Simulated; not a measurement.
# Timings for CH6BInOSi: PBE, CCSD(T) and more

CH6BInOSi has 11 atoms, and is taken here with a charge of +1 and with spin multiplicity 2. A run at the CCSD(T)/def2-TZVPP level (269 basis functions) finished in 20 s, on one NVIDIA H100 GPU and 2 threads of an AMD EPYC 7R13 (Zen 3). Every run below took under five minutes.

Neighbour distances include: In–O 2.40 Å, In–C 2.69 Å, In–B 2.27 Å, Si–C 1.93 Å. Single points, run with an electronic-structure code. Settings: unrestricted; core potential.

| Method | Basis | Energy (hartree) | Correlation energy (hartree) | Wall time | Hardware | Notes |
| --- | --- | --- | --- | --- | --- | --- |
| PBE-D4 | def2-TZVPP (269 functions) | −620.82523 | – | 24 s | 2 threads, AMD EPYC 7R13 (Zen 3) |  |
| r²SCAN-D4 | def2-TZVPP (269 functions) | −621.10592 | – | 28 s | 2 threads, AMD EPYC 7R13 (Zen 3) |  |
| B3LYP-D4 | def2-TZVPP (269 functions) | −621.24582 | – | 29 s | 2 threads, AMD EPYC 7R13 (Zen 3) |  |
| PBE0-D4 | def2-TZVPP (269 functions) | −620.84785 | – | 21 s | 2 threads, AMD EPYC 7R13 (Zen 3) |  |
| ωB97M-V | def2-TZVPP (269 functions) | −620.98726 | – | 1.7 min | 2 threads, AMD EPYC 7R13 (Zen 3) |  |
| B2PLYP | def2-TZVPP (269 functions) | −620.67773 | – | 36 s | 2 threads, AMD EPYC 7R13 (Zen 3) | 12 frozen orbitals |
| MP2 | def2-QZVPP (503 functions) | −619.90673 | −1.10284 | 18 s | 1 × NVIDIA H100 + 2 threads, AMD EPYC 7R13 (Zen 3) | 12 frozen orbitals |
| CCSD(T) | def2-TZVPP (269 functions) | −619.74079 | −0.95402 | 20 s | 1 × NVIDIA H100 + 2 threads, AMD EPYC 7R13 (Zen 3) | 12 frozen orbitals |

No ratio to PBE-D4/def2-TZVPP is drawn for the higher levels, because of different hardware or settings or searches for a lower state. The T1 diagnostic reaches 0.045, so coupled cluster is less dependable here than usual.

The CCSD(T)/def2-TZVPP run was launched with `dft run in.yaml --threads 2 --pin off --events-out ev --progress --plain --max-ram 32768MiB --backend cuda --devices 0, --max-vram 18GiB`.

Times are wall-clock times, each measured once on a host shared with other jobs, which makes it rough. Other jobs may have used the GPU too. The program was a development build of December 2026, and later builds may differ in speed. Unless noted, its times include a search for a lower state from other starts. The results hold for the settings shown, and need not be converged.
